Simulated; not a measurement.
# C3H9Ga at 3 levels of theory: results, times and hardware

C3H9Ga has 13 atoms, and is taken here as neutral and with spin multiplicity 3, which need not be its ground state. A run at the PBE0-D4/def2-TZVP level (195 basis functions) took 7.0 s, on 4 threads of an Arm Neoverse V2. Every run below took under ten seconds.

Neighbour distances: Ga–C 1.98 Å, C–C 1.52 to 1.53 Å, Ga–H 1.58 Å, C–H 1.10 to 1.11 Å. Single points, computed with an electronic-structure code. Settings: def2-TZVP (195 functions); unrestricted; no search from other starts. Each one ran with 4 threads of an Arm Neoverse V2.

| Method | Energy (hartree) | Wall time | Notes |
| --- | --- | --- | --- |
| PBE-D4 | −2043.99237 | 3.2 s | started from an earlier run |
| r²SCAN-D4 | −2044.36884 | 7.5 s | started from an earlier run |
| PBE0-D4 | −2044.05004 | 7.0 s |  |

No ratio to PBE-D4 is drawn for r²SCAN-D4 or PBE0-D4, because of different settings or a start from an earlier run.

The PBE0-D4 run was launched with `dft run in.yaml --threads 4 --pin off --events-out ev --progress --plain --max-ram 3916MiB`.

Each time is the wall time of a single run on a shared host, where other jobs can slow it. The program was a development build of December 2026, and later builds may differ in speed. Results belong to these settings; their convergence is not shown here.
